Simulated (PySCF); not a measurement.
# How long does PBE0 take for C6H12Si?

C6H12Si (SMILES [SiH3]CC1=CCCC1) has 19 atoms, and is taken here as neutral and with spin multiplicity 1. A TDDFT calculation at the PBE0/def2-SVPD level (240 basis functions) took 48 s in PySCF, on 1 thread of an Arm Neoverse V1.

Neighbour distances: Si–C 1.91 Å, C–C 1.33 to 1.54 Å, Si–H 1.46 Å, C–H 1.08 to 1.09 Å. TDDFT calculations with polarisability, run with PySCF 2.14.0 (with in-house routines). Settings: density fitting. Each run used 1 thread of an Arm Neoverse V1.

| Method | Basis | Lowest singlet excitation (eV) | HOMO–LUMO gap (eV) | Wall time | Notes |
| --- | --- | --- | --- | --- | --- |
| KT2 | MINI (51 functions) | 7.38 | 5.56 | 7.8 s | 6 singlets; Tamm–Dancoff |
| PBE0 | def2-SVPD (240 functions) | 5.87 | 6.94 | 48 s | 6 singlets and 2 triplets; also fields on a grid |

No ratio is drawn from the two times, since the runs differ in settings.

Times are wall-clock times, each measured once on a shared host, where other jobs can slow it. Results belong to these settings; their convergence is not shown here.
